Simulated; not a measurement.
# CH6F4Si3 at 3 levels of theory: results, times and hardware

CH6F4Si3 (SMILES F[SiH2][SiH]([SiH3])C(F)(F)F) has 14 atoms, and is taken here as neutral and with spin multiplicity 1. A run at the CCSD(T)/def2-SVP level (154 basis functions) needed 3.8 min, on 2 threads of an AMD EPYC (Zen 3). Every run below took under five minutes.

Neighbour distances include: Si–Si 2.34 to 2.35 Å, Si–F 1.63 Å, Si–C 1.94 Å, C–F 1.34 Å. Single points, computed with an electronic-structure code. Hardware for each run: 2 threads of an AMD EPYC (Zen 3).

| Method | Basis | Energy (hartree) | Correlation energy (hartree) | Wall time | Notes |
| --- | --- | --- | --- | --- | --- |
| MP2 | def2-TZVPP (365 functions) | −1307.71621 | −1.51516 | 66 s | 20 frozen orbitals |
| CCSD(T) | def2-SVP (154 functions) | −1306.58745 | −1.24913 | 3.8 min | 20 frozen orbitals |

No ratio is drawn from the two times, since the runs differ in settings.

Another geometry was used too. Neighbour distances include: Si–Si 2.32 to 2.34 Å, Si–F 1.62 Å, Si–C 1.95 Å, C–F 1.35 to 1.36 Å. Single point, computed with an electronic-structure code. Settings: def2-SVP (154 functions); no search from other starts. r²SCAN-D4 took 8.7 s on 2 threads of an AMD EPYC (Zen 3). Result: energy −1308.72681 hartree, HOMO–LUMO gap 5.65 eV.

The CCSD(T)/def2-SVP run was launched with `dft run input.yaml --threads 2 --pin off --max-ram 5220MiB --events-out events.jsonl --progress --plain --runs-dir runs`.

Each time is the wall time of a single run on a host shared with other jobs, which makes it rough. The program was a development build of December 2026, and later builds may differ in speed. Unless noted, its times include a search for a lower state from other starts. The results hold for the settings shown, and need not be converged.
